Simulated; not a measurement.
# Al9P9: results and run times by method

The system is a slab of composition Al9P9. A run at the HSE06 level (18 atoms, 6×4×1 k mesh) took 26 s, on one NVIDIA H100 GPU and 2 threads of an AMD EPYC 7R13 (Zen 3).

Cell: 18 atoms, edges of 3.894, 5.507 and 29.576 Å, angles of 90°. Single points, computed with an electronic-structure code. Settings: plane waves to 420 eV with PAW (an earlier set); no spin polarisation. Each run used one NVIDIA H100 GPU and 2 threads of an AMD EPYC 7R13 (Zen 3).

| Method | k mesh | Gap (eV) | Largest force (eV/Å) | Wall time | Notes |
| --- | --- | --- | --- | --- | --- |
| PBE | 12×8×1 | 1.19 | 0.008 | 7.0 s | also forces |
| HSE06 | 6×4×1 | 1.86 | – | 26 s |  |

No ratio is drawn from the two times, since the runs differ in settings.

Another structure of this composition, at the start: 18 atoms, edges of 3.867, 5.469 and 29.469 Å, angles of 90°. Relaxation of the atoms, run with an electronic-structure code. Settings: plane waves to 500 eV with PAW (an earlier set); a 5×4×1 k mesh; no spin polarisation. r²SCAN+rVV10 took 76 s on one NVIDIA H100 GPU and 2 threads of an AMD EPYC 7R13 (Zen 3). Result: gap 1.76 eV.

Each time is the wall time of a single run on a shared host, where other jobs can slow it. Other jobs may have used the GPU too. The times of the program are those of a development build of December 2026. Gaps lie between the cell's highest filled and lowest empty level on the k mesh. Results belong to these settings; their convergence is not shown here.
